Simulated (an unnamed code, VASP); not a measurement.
# The cost of calculations on LaBi

The system is a crystal of composition LaBi. A relaxation of cell and atoms at the r²SCAN+rVV10 level (8 atoms, 6×6×2 k mesh) finished in 2.3 min in the unnamed code, on 4 threads of an Intel Xeon Platinum 8488C (Sapphire Rapids).

Starting cell: 8 atoms, space group P6_3mc, edges of 5.441, 5.441 and 12.694 Å, angles of 90°, 90° and 120°, 40.68 Å³ per atom. Relaxation of cell and atoms, computed with the unnamed code. Settings: plane waves to 500 eV with PAW; a 6×6×2 k mesh; no spin polarisation. r²SCAN+rVV10 took 2.3 min on 4 threads of an Intel Xeon Platinum 8488C (Sapphire Rapids). Result: relaxed volume 42.17 Å³/atom, gap 0.27 eV.

The cell is the same as at the start above. Single point with forces, stress and fields on a grid, computed with VASP 6.6.1. Settings: plane waves to 500 eV with PAW (Bi_d, La); a 6×6×2 k mesh; no spin polarisation; PBEsol. Result: pressure −0.1 GPa, largest force 0.010 eV/Å.

The r²SCAN+rVV10 run was launched with `dft run input.yaml --threads 4 --pin off --max-ram 4608MiB --backend cpu --events-out ev --progress --plain --runs-dir out`.

Times are wall-clock times, each measured once on a shared host, where other jobs can slow it. The unnamed code was a development build of December 2026, and later builds may differ in speed. Gaps are read on the k mesh, which can miss the band edges. Results belong to these settings; their convergence is not shown here.
